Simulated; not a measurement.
# HfN: results and run times by method

HfN has 2 atoms, and is taken here with a charge of +1 and with spin multiplicity 7, which need not be its ground state. A run at the CCSD(T)/def2-QZVPP level (138 basis functions) needed 40 s, on one NVIDIA H100 GPU and 2 threads of an AMD EPYC 7R13 (Zen 3).

Neighbour distances: Hf–N 2.05 Å. Single points, computed with an electronic-structure code. Settings: unrestricted; core potential.

| Method | Basis | Energy (hartree) | Correlation energy (hartree) | Wall time | Hardware | Notes |
| --- | --- | --- | --- | --- | --- | --- |
| PBE | def2-SVP (46 functions) | −102.04328 | – | 16 s | 1 thread, Arm Neoverse V1 |  |
| r²SCAN | def2-SVP (46 functions) | −102.10328 | – | 44 s | 1 thread, Arm Neoverse V1 |  |
| HF | def2-SVP (46 functions) | −101.43426 | – | 1.2 s | 1 thread, Arm Neoverse V1 |  |
| B3LYP | def2-SVP (46 functions) | −102.10805 | – | 16 s | 1 thread, Arm Neoverse V1 |  |
| HSE06 | def2-SVP (46 functions) | −102.02453 | – | 18 s | 1 thread, Arm Neoverse V1 |  |
| ωB97M-V | def2-SVP (46 functions) | −102.00280 | – | 48 s | 1 thread, Arm Neoverse V1 |  |
| B2PLYP | def2-SVP (46 functions) | −101.87884 | – | 9.5 s | 1 thread, Arm Neoverse V1 | 5 frozen orbitals |
| RPA@PBE | def2-SVP (46 functions) | −101.62765 | −0.20800 | 18 s | 1 thread, Arm Neoverse V1 | 5 frozen orbitals |
| CCSD(T) | def2-SVP (46 functions) | −101.53969 | −0.10543 | 12 s | 1 thread, Arm Neoverse V1 | 5 frozen orbitals |
| CCSD(T) | def2-QZVPP (138 functions) | −101.66246 | −0.14671 | 40 s | 1 × NVIDIA H100 + 2 threads, AMD EPYC 7R13 (Zen 3) | 5 frozen orbitals |
| CCSDT(Q) | def2-SVP (46 functions) | −101.54005 | −0.10578 | 33 s | 1 thread, Arm Neoverse V1 | 5 frozen orbitals |

No ratio to PBE/def2-SVP is drawn for the higher levels, because of different hardware or settings or searches for a lower state. CCSDT(Q)/def2-SVP lies 0.36 millihartree below CCSD(T)/def2-SVP.

The CCSD(T)/def2-QZVPP run was launched with `dft run in.yaml --threads 2 --pin off --events-out ev --progress --plain --max-ram 24576MiB --backend cuda --devices 0, --max-vram 18GiB`.

Times are wall-clock times, each measured once on a shared host, where other jobs can slow it. Other jobs may have used the GPU too. The program was a development build of December 2026, and later builds may differ in speed. Unless noted, its times include a search for a lower state from other starts. Results belong to these settings; their convergence is not shown here.
